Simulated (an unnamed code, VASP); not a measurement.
# What PBE and HSE06 cost for CdSe

The system is a slab of composition CdSe. A run at the HSE06 level (2 atoms, 6×6×1 k mesh) needed 1.8 min in the unnamed code, on 4 threads of an Arm Neoverse V1.

Cell: 2 atoms, edges of 4.413, 4.413 and 24.600 Å, angles of 90°, 90° and 120°. Single points with forces and stress, run with the unnamed code. Settings: a 6×6×1 k mesh; no spin polarisation.

| Method | Basis | Gap (eV) | Largest force (eV/Å) | Wall time | Hardware | Notes |
| --- | --- | --- | --- | --- | --- | --- |
| PBE | PAW, 420 eV | 1.17 | 0.033 | 4.7 s | 2 threads, Intel Xeon Platinum 8488C (Sapphire Rapids) | also bands on a path |
| PBEsol | PAW, 420 eV | 1.09 | 0.007 | 2.0 s | 4 threads, Arm Neoverse V1 |  |
| r²SCAN | PAW, 500 eV | 1.66 | 0.002 | 12 s | 2 threads, Intel Xeon Platinum 8488C (Sapphire Rapids) | also bands on a path |
| HF | PAW, 420 eV | 7.95 | 0.028 | 42 s | 1 × NVIDIA H100 + 2 threads, AMD EPYC 7R13 (Zen 3) | also bands on a path and fields on a grid |
| HSE06 | PAW, 420 eV | 2.14 | 0.009 | 1.8 min | 4 threads, Arm Neoverse V1 |  |
| PBE0 | PAW, 420 eV | 2.79 | 0.010 | 59 s | 1 × NVIDIA H100 + 2 threads, AMD EPYC 7R13 (Zen 3) | also bands on a path |

On like hardware and at like settings, HSE06 took about 54 times as long as PBEsol. No ratio to PBEsol is drawn for r²SCAN or PBE0, since the runs differ in hardware and settings. The gap is 0.97 eV wider with HSE06 than with PBE.

Another structure of this composition, at the start: 2 atoms, edges of 4.430, 4.430 and 24.600 Å, angles of 90°, 90° and 120°. Relaxations of the atoms and part of the cell, run with the unnamed code. Settings: a 6×6×1 k mesh; no spin polarisation. Hardware for each run: one NVIDIA H100 GPU and 2 threads of an AMD EPYC 7R13 (Zen 3).

| Method | Basis | Gap (eV) | Wall time | Notes |
| --- | --- | --- | --- | --- |
| LDA | PAW, 420 eV | 1.18 | 15 s |  |
| r²SCAN | PAW, 500 eV | 1.66 | 20 s | also fields on a grid |

No cost ratio is given, since the runs differ in settings.

Cell: 2 atoms, edges of 4.413, 4.413 and 24.600 Å, angles of 90°, 90° and 120°. Single points with forces and stress, computed with VASP 6.6.1. Settings: a 6×6×1 k mesh; no spin polarisation. Each one ran with 1 MPI rank on an Intel Xeon.

| Method | Basis | Gap (eV) | Largest force (eV/Å) | Notes |
| --- | --- | --- | --- | --- |
| PBE | PAW (Cd, Se), 400 eV | 1.17 | 0.039 | also fields on a grid |
| r²SCAN | PAW (Cd, Se), 440 eV | 1.65 | 0.003 | also fields on a grid |
| HF | PAW (Cd, Se), 400 eV | 8.00 | 0.033 |  |
| PBE0 | PAW (Cd, Se), 400 eV | 2.81 | 0.004 |  |

The gap is 1.64 eV wider with PBE0 than with PBE.

The starting cell is the same as just above. Relaxation of the atoms and part of the cell, run with the unnamed code. Settings: plane waves to 420 eV with PAW; a 6×6×1 k mesh; no spin polarisation. HSE06 took 2.6 min on one NVIDIA H100 GPU and 2 threads of an AMD EPYC 7R13 (Zen 3). Result: gap 2.13 eV.

The HSE06 (single point) run was launched with `dft run input.yaml --threads 4 --pin off --max-ram 4608MiB --backend cpu --events-out ev --progress --plain --runs-dir out`.

Each time is the wall time of a single run on a host shared with other jobs, which makes it rough. Other jobs may have used the GPU too. The times of the unnamed code are those of a development build of December 2026. Gaps lie between the cell's highest filled and lowest empty level on the k mesh. Results belong to these settings; their convergence is not shown here.
